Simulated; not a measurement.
# The cost of calculations on NaGa4

The system is a crystal of composition NaGa4. A run at the r²SCAN level (5 atoms, 10×10×4 k mesh) took 26 s, on 1 thread of an Intel Xeon at 2.7 GHz. Every run below took under a minute.

Cell: 5 atoms, space group P4/mmm, edges of 3.025, 3.025 and 11.109 Å, angles of 90°, 20.33 Å³ per atom. Single points with forces and stress, computed with an electronic-structure code. Settings: a 10×10×4 k mesh; no spin polarisation. Each one ran with 1 thread of an Intel Xeon at 2.7 GHz.
- PBE (plane waves to 420 eV with PAW; also bands on a path, DOS, Bader charges and populations): 56 s; no gap, pressure 0.0 GPa, largest force 0.001 eV/Å
- r²SCAN (plane waves to 500 eV with PAW): 26 s; no gap, pressure −2.5 GPa, largest force 0.195 eV/Å

No ratio is drawn from the two times, since the runs differ in settings.

The r²SCAN run was launched with `dft run input.yaml --threads 1 --pin off --max-ram 2560MiB --backend cpu --events-out ev --progress --plain --runs-dir out`.

Each time is the wall time of a single run on a host shared with other jobs, which makes it rough. The program was a development build of December 2026, and later builds may differ in speed. Results belong to these settings; their convergence is not shown here.
